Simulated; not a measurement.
# Timings for In7N7H20: PBE and PBE0

In7N7H20 has 34 atoms, and is taken here as neutral and with spin multiplicity 3, which need not be its ground state. A run at the PBE0-D4/def2-TZVP level (687 basis functions) needed 34 s, on one NVIDIA H100 GPU and 2 threads of an AMD EPYC 7R13 (Zen 3). Every run below took under a minute.

Neighbour distances: In–N 2.15 to 2.32 Å, In–H 1.74 to 1.75 Å, N–H 1.03 to 1.04 Å. Single points, run with an electronic-structure code. Settings: def2-TZVP (687 functions); unrestricted; no search from other starts; density fitting; core potential. Each run used one NVIDIA H100 GPU and 2 threads of an AMD EPYC 7R13 (Zen 3).
- PBE-D4 (started from an earlier run): 21 s; energy −1726.04526 hartree
- PBE0-D4: 34 s; energy −1726.03043 hartree

No cost ratio is given, since the runs differ in settings.

The PBE0-D4 run was launched with `dft run in.yaml --threads 2 --pin off --events-out ev --progress --plain --max-ram 32768MiB --backend cuda --devices 0, --max-vram 18GiB`.

Times are wall-clock times, each measured once on a shared host, where other jobs can slow it. Other jobs may have used the GPU too. The times of the program are those of a development build of December 2026. The results hold for the settings shown, and need not be converged.
